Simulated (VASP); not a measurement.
K2TlPbF6: results and run times by method

The system is a crystal of composition K2TlPbF6. A run at the HSE06 level (10 atoms, 2×2×2 k mesh) needed 12 min in VASP, with 1 MPI rank on an AMD EPYC (Zen 5).

Cell: 10 atoms, space group Fm-3m, edges of 6.688 Å, angles of 60°, 21.16 Å³ per atom. Single points with forces and stress, computed with VASP 6.6.1. Settings: plane waves to 520 eV with PAW (F, K_sv, Pb_d, Tl_d); no spin polarisation.

Method  k mesh  Gap (eV)  Pressure (GPa)  Largest force (eV/Å)  Wall time  Hardware                                               Notes
PBE     4×4×4   none      4.1             1.046                 4.5 min    1 MPI rank, Intel Xeon Platinum 8259CL (Cascade Lake)
HSE06   2×2×2   none      2.2             0.710                 12 min     1 MPI rank, AMD EPYC (Zen 5)                           PRECFOCK = Fast

No cost ratio is given, since the runs differ in hardware and settings. The forces show that the atoms are well away from equilibrium. The time of HSE06 includes a first step with PBE, which took 41 s.

Each step of the HSE06 run was launched with:
    mpirun -np 1 vasp_std > vasp.out

Times are wall-clock times, each measured once on a host shared with other jobs, which makes it rough. The 2×2×2 mesh is coarse, and a denser one would cost more. Results belong to these settings; their convergence is not shown here.
